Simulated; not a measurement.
# How long does HSE06 take for Al31SbN32?

The system is a supercell of composition Al31SbN32. A run at the HSE06 level (64 atoms, 1×1×1 shifted k mesh) needed 7.7 s, on one NVIDIA GB200 GPU and 8 threads of an Arm Neoverse V2. Every run below took under a minute.

Cell: 64 atoms, edges of 8.755 Å, angles of 90°, 10.49 Å³ per atom. Single points with forces, populations and analysis of states, run with an electronic-structure code. Settings: a 1×1×1 shifted k mesh; no spin polarisation; symmetry off.
- LDA (plane waves to 420 eV with PAW): 14 s on one NVIDIA H100 GPU and 2 threads of an AMD EPYC 7R13 (Zen 3); gap 1.60 eV, largest force 0.099 eV/Å
- PBE (plane waves to 420 eV with PAW): 18 s on one NVIDIA H100 GPU and 2 threads of an AMD EPYC 7R13 (Zen 3); gap 1.65 eV, largest force 0.128 eV/Å
- r²SCAN (plane waves to 500 eV with PAW): 16 s on one NVIDIA H100 GPU and 2 threads of an AMD EPYC 7R13 (Zen 3); gap 1.98 eV, largest force 0.143 eV/Å
- HSE06 (plane waves to 420 eV with PAW): 7.7 s on one NVIDIA GB200 GPU and 8 threads of an Arm Neoverse V2; gap 2.42 eV, largest force 0.189 eV/Å
- PBE0 (plane waves to 420 eV with PAW): 50 s on one NVIDIA H100 GPU and 2 threads of an AMD EPYC 7R13 (Zen 3); gap 3.14 eV, largest force 0.193 eV/Å

No ratio to PBE is drawn for r²SCAN, HSE06 or PBE0, because of different hardware or settings or a GPU on a shared host. From PBE to HSE06 the gap goes from 1.65 to 2.42 eV.

The HSE06 run was launched with `dft run in.yaml --threads 8 --pin off --max-ram 118750MiB --runs-dir r --events-out ev --progress --plain --backend cuda --devices 0, --max-vram 170GiB`.

Times are wall-clock times, each measured once on a host shared with other jobs, which makes it rough. Other jobs may have used the GPU too. The program was a development build of December 2026, and later builds may differ in speed. Gaps lie between the cell's highest filled and lowest empty level on the k mesh. The 1×1×1 mesh is coarse, and a denser one would cost more. The results hold for the settings shown, and need not be converged.
